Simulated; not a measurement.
# Ga31P32 at 2 levels of theory: results, times and hardware

The system is a supercell of composition Ga31P32. A run at the HSE06 level (63 atoms, 1×1×1 shifted k mesh) needed 1.8 min, on one NVIDIA H100 GPU and 4 threads of an AMD EPYC 7R13 (Zen 3). Every run below took under five minutes.

Cell: 63 atoms, edges of 10.877 Å, angles of 90°, 20.43 Å³ per atom. Single points with forces, populations and analysis of states, computed with an electronic-structure code. Settings: a 1×1×1 shifted k mesh; spin-polarised; symmetry off. Each run used one NVIDIA H100 GPU and 4 threads of an AMD EPYC 7R13 (Zen 3).

| Method | Basis | Gap (eV) | Largest force (eV/Å) | Net moment (μB) | Wall time |
| --- | --- | --- | --- | --- | --- |
| r²SCAN | PAW, 500 eV | 0.13 | 0.342 | 1.00 | 17 s |
| HSE06 | PAW, 420 eV | – | 0.282 | – | 1.8 min |

No cost ratio is given, since the runs differ in settings. At one k point in this cell, the results of HSE06 may be off.

The HSE06 run was launched with `dft run in.yaml --threads 4 --pin off --max-ram 61750MiB --runs-dir r --events-out ev --progress --plain --backend cuda --devices 0, --max-vram 37GiB`.

Times are wall-clock times, each measured once on a host shared with other jobs, which makes it rough. Other jobs may have used the GPU too. The times of the program are those of a development build of December 2026. With spin, its times can include a search for a lower state. Gaps lie between the cell's highest filled and lowest empty level on the k mesh. Some runs may not have reached the lowest state. The results hold for the settings shown, and need not be converged.
